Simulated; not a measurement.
# Timings for BiO2: PBE, r²SCAN50 and more

The system is a crystal of composition BiO2. A run at the r²SCAN50 level (6 atoms, 4×4×6 k mesh) took 59 s, on 4 threads of an Arm Neoverse V2.

Starting cell: 6 atoms, space group P4_2/mnm, edges of 5.171, 5.171 and 3.564 Å, angles of 90°, 15.89 Å³ per atom. Relaxations at fixed volume, computed with an electronic-structure code. Settings: a 6×6×8 k mesh.

| Method | Basis | Gap (eV) | Wall time | Hardware | Notes |
| --- | --- | --- | --- | --- | --- |
| PBE+SOC | fully relativistic PAW, 420 eV | none | 54 s | 4 threads, Arm Neoverse V2 | noncollinear spin; also populations |
| r²SCAN | PAW, 500 eV | none | 24 s | 4 threads, Arm Neoverse V1 | no spin polarisation |

No ratio is drawn from the two times, since the runs differ in hardware and settings.

Another cell: 6 atoms, space group P4_2/mnm, edges of 5.109, 5.109 and 3.538 Å, angles of 90°, 15.39 Å³ per atom. Single points with forces, stress, populations and fields on a grid, run with an electronic-structure code. Settings: a 4×4×6 k mesh; no spin polarisation. Each one ran with 4 threads of an Arm Neoverse V2.

| Method | Basis | Gap (eV) | Pressure (GPa) | Largest force (eV/Å) | Wall time | Notes |
| --- | --- | --- | --- | --- | --- | --- |
| PBE | PAW, 420 eV | none | 4.1 | 0.120 | 1.3 s |  |
| r²SCAN50 | PAW, 500 eV | none | −9.3 | 0.210 | 59 s | also DOS |

No ratio is drawn from the two times, since the runs differ in settings.

The r²SCAN50 run was launched with `dft run input.yaml --threads 4 --pin off --max-ram 8192MiB --backend cpu --events-out ev --progress --plain --runs-dir out`.

Each time is the wall time of a single run on a shared host, where other jobs can slow it. The times of the program are those of a development build of December 2026. With spin, its times can include a search for a lower state. Results belong to these settings; their convergence is not shown here.
